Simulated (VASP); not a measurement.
# Timings for Sc3In: LDA and r²SCAN

The system is a crystal of composition Sc3In. A run at the r²SCAN level (16 atoms, 2×2×3 k mesh) took 19 min in VASP, with 1 MPI rank on an Intel Xeon.

Cell: 16 atoms, space group Pm-3m, edges of 9.061, 9.061 and 4.530 Å, angles of 90°, 23.25 Å³ per atom. Single points, run with VASP 6.6.1. Settings: no spin polarisation.
- LDA (plane waves to 500 eV with PAW (In_d, Sc_sv); 1×1×2 mesh): 76 s with 1 MPI rank on an Intel Xeon Platinum 8488C (Sapphire Rapids); no gap, pressure −6.8 GPa
- r²SCAN (plane waves to 550 eV with PAW (In_d, Sc_sv); 2×2×3 mesh): 19 min with 1 MPI rank on an Intel Xeon; no gap, pressure 0.0 GPa

No ratio is drawn from the two times, since the runs differ in hardware and settings. The time of r²SCAN includes a first step with PBE, which took 6.4 min.

Each step of the r²SCAN run was launched with `mpirun -np 1 vasp_std > vasp.out`.

Times are wall-clock times, each measured once on a shared host, where other jobs can slow it. The 1×1×2 and 2×2×3 meshes are coarse, and a denser one would cost more. Results belong to these settings; their convergence is not shown here.
